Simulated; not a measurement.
# How long does r²SCAN take for GaSiH2O?

GaSiH2O has 5 atoms, and is taken here as neutral and with spin multiplicity 2. A run at the r²SCAN-D4/def2-SVP level (74 basis functions) took 1.6 s, on 1 thread of an Intel Xeon 6975P-C (Granite Rapids). Every run below took under ten seconds.

Neighbour distances: Ga–Si 2.64 Å, Ga–O 1.94 Å, Si–O 1.60 Å. No bond of normal length joins GaSiO, H and H, which come within 0.82 Å. Single points, computed with an electronic-structure code. Settings: unrestricted. Each run used 1 thread of an Intel Xeon 6975P-C (Granite Rapids).

| Method | Basis | Energy (hartree) | Wall time | Notes |
| --- | --- | --- | --- | --- |
| r²SCAN-D4 | def2-SVP (74 functions) | −2290.26975 | 1.6 s | no search from other starts |
| HF | STO-3G (34 functions) | −2261.51621 | 3.6 s |  |

No ratio is drawn from the two times, since the runs differ in settings. ⟨S²⟩ of the unrestricted determinant reaches 1.79, against 0.75 for a pure spin state.

The r²SCAN-D4/def2-SVP run was launched with `dft run input.yaml --threads 1 --pin off --max-ram 2610MiB --events-out events.jsonl --progress --plain --runs-dir runs`.

Each time is the wall time of a single run on a host shared with other jobs, which makes it rough. The times of the program are those of a development build of December 2026. Unless noted, its times include a search for a lower state from other starts. Results belong to these settings; their convergence is not shown here.
